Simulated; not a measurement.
# How long does CCSD(T) take for CH4NS?

CH4NS has 7 atoms, and is taken here with a charge of −1 and with spin multiplicity 1. A run at the CCSD(T)/def2-TZVPPD level (193 basis functions) took 13 s, on 2 threads of an Intel Xeon 6975P-C (Granite Rapids). Every run below took under a minute.

Neighbour distances: C–N 1.26 Å, S–H 1.35 Å, N–H 1.04 Å, C–H 1.10 Å. No bond of normal length joins CH3N and HS, which come within 2.41 Å. Single points, run with an electronic-structure code. Settings: def2-TZVPPD (193 functions). Each run used 2 threads of an Intel Xeon 6975P-C (Granite Rapids).
- PBE-D4: 0.85 s; energy −493.23676 hartree
- r²SCAN-D4: 1.6 s; energy −493.43829 hartree
- B3LYP-D4: 1.4 s; energy −493.55935 hartree
- PBE0-D4: 1.2 s; energy −493.27107 hartree, HOMO–LUMO gap 4.24 eV
- ωB97M-V: 3.1 s; energy −493.45727 hartree
- CCSD(T) (7 frozen orbitals): 13 s; energy −492.86137 hartree, correlation energy −0.63800 hartree

On like hardware and at like settings, ωB97M-V took about 2.0 times as long as r²SCAN-D4, and CCSD(T) about 8.4 times.

The CCSD(T) run was launched with `dft run in.yaml --threads 2 --pin off --events-out ev --progress --plain --max-ram 4352MiB`.

Each time is the wall time of a single run on a shared host, where other jobs can slow it. The times of the program are those of a development build of December 2026. Unless noted, its times include a search for a lower state from other starts. The results hold for the settings shown, and need not be converged.
